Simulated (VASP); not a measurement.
# How long does r²SCAN take for Zn24S23O?

The system is a supercell of composition Zn24S23O. A run at the r²SCAN level (48 atoms, 3×3×1 k mesh) took 2.7 h in VASP, with 1 MPI rank on an Intel Xeon.

Cell: 48 atoms, edges of 7.624, 7.624 and 18.690 Å, angles of 90°, 90° and 120°, 19.60 Å³ per atom. Single points with forces and stress, computed with VASP 6.6.1. Settings: a 3×3×1 k mesh; no spin polarisation.
- PBE (plane waves to 520 eV with PAW (O, S, Zn); also fields on a grid): 26 min with 1 MPI rank on an Intel Xeon 6975P-C (Granite Rapids); gap 1.55 eV, pressure 0.9 GPa, largest force 0.031 eV/Å
- r²SCAN (plane waves to 580 eV with PAW (O, S, Zn); also field gradients): 2.7 h with 1 MPI rank on an Intel Xeon; gap 1.99 eV, pressure −1.6 GPa, largest force 0.074 eV/Å

No ratio is drawn from the two times, since the runs differ in hardware and settings. The time of r²SCAN includes a first step with PBE, which took 49 min. A busy host probably lengthened the run of PBE.

Each step of the r²SCAN run was launched with `mpirun -np 1 vasp_std > vasp.out`.

Each time is the wall time of a single run on a host shared with other jobs, which makes it rough. Gaps lie between the cell's highest filled and lowest empty level on the k mesh. Results belong to these settings; their convergence is not shown here.
